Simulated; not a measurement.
# What PBEsol and r²SCAN cost for Li2ZrO3

The system is a crystal of composition Li2ZrO3. A relaxation of cell and atoms at the r²SCAN+rVV10 level (6 atoms, 12×12×4 k mesh) finished in 65 s, on 2 threads of an Arm Neoverse V1. Every run below took under five minutes.

Starting cell: 6 atoms, space group P-6m2, edges of 3.482, 3.482 and 8.281 Å, angles of 90°, 90° and 120°, 14.49 Å³ per atom. Relaxation of cell and atoms, run with an electronic-structure code. Settings: plane waves to 500 eV with PAW; a 12×12×4 k mesh; no spin polarisation. r²SCAN+rVV10 took 65 s on 2 threads of an Arm Neoverse V1. Result: relaxed volume 14.79 Å³/atom, no gap.

Starting cell: 6 atoms, space group P-6m2, edges of 3.341, 3.341 and 6.245 Å, angles of 90°, 90° and 120°, 10.06 Å³ per atom. Relaxation of cell and atoms, computed with an electronic-structure code. Settings: plane waves to 420 eV with PAW; a 9×9×4 k mesh; no spin polarisation. PBEsol took 77 s on 2 threads of an Arm Neoverse V1. Result: relaxed volume 14.49 Å³/atom, no gap.

The r²SCAN+rVV10 run was launched with `dft run input.yaml --threads 2 --pin off --max-ram 2211MiB --backend cpu --events-out ev --progress --plain --runs-dir out`.

Each time is the wall time of a single run on a host shared with other jobs, which makes it rough. The times of the program are those of a development build of December 2026. The results hold for the settings shown, and need not be converged.
